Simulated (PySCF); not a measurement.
What mPW1PW91 and PBE0 cost for C5H8BFO2

C5H8BFO2 (SMILES FC1COB(C2CC2)O1) has 17 atoms, and is taken here as neutral and with spin multiplicity 1. An NMR calculation at the PBE0/pcSseg-1 level (193 basis functions) took 25 s in PySCF, on 1 thread of an Arm Neoverse V1. Every run below took under a minute.

Neighbour distances include: C–F 1.37 Å, C–O 1.38 to 1.41 Å, B–O 1.37 to 1.39 Å, C–C 1.48 to 1.53 Å. NMR calculations, computed with PySCF 2.14.0 (with in-house routines). Settings: pcSseg-1 (193 functions); density fitting. Each one ran with 1 thread of an Arm Neoverse V1.

Method    Mean C shielding (ppm)  Mean H shielding (ppm)  HOMO–LUMO gap (eV)  Wall time  Notes
PBE0      145.7                   28.98                   9.23                25 s       continuum solvent, methanol
mPW1PW91  144.6                   29.20                   9.25                24 s

No ratio is drawn from the two times, since the runs differ in settings.

Times are wall-clock times, each measured once on a shared host, where other jobs can slow it. Results belong to these settings; their convergence is not shown here.
